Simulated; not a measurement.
# How long does r²SCAN take for NaTlTe2?

The system is a crystal of composition NaTlTe2. A run at the r²SCAN level (8 atoms, 6×4×4 k mesh) finished in 80 s, on 2 threads of an Arm Neoverse V2. Every run below took under five minutes.

Cell: 8 atoms, space group Pmc2_1, edges of 4.635, 8.804 and 7.900 Å, angles of 90°, 40.30 Å³ per atom. Single points with forces, stress and bands on a path, computed with an electronic-structure code. Settings: a 6×4×4 k mesh; no spin polarisation. Each one ran with 2 threads of an Arm Neoverse V2.

| Method | Basis | Gap (eV) | Pressure (GPa) | Largest force (eV/Å) | Wall time |
| --- | --- | --- | --- | --- | --- |
| PBE | PAW, 420 eV | 0.19 | 0.8 | 0.132 | 31 s |
| r²SCAN | PAW, 500 eV | 0.43 | 0.0 | 0.003 | 80 s |

No ratio is drawn from the two times, since the runs differ in settings.

The r²SCAN run was launched with `dft run input.yaml --threads 2 --pin off --max-ram 3686MiB --backend cpu --events-out ev --progress --plain --runs-dir out`.

Times are wall-clock times, each measured once on a host shared with other jobs, which makes it rough. The program was a development build of December 2026, and later builds may differ in speed. Gaps are read on the k mesh, which can miss the band edges. The results hold for the settings shown, and need not be converged.
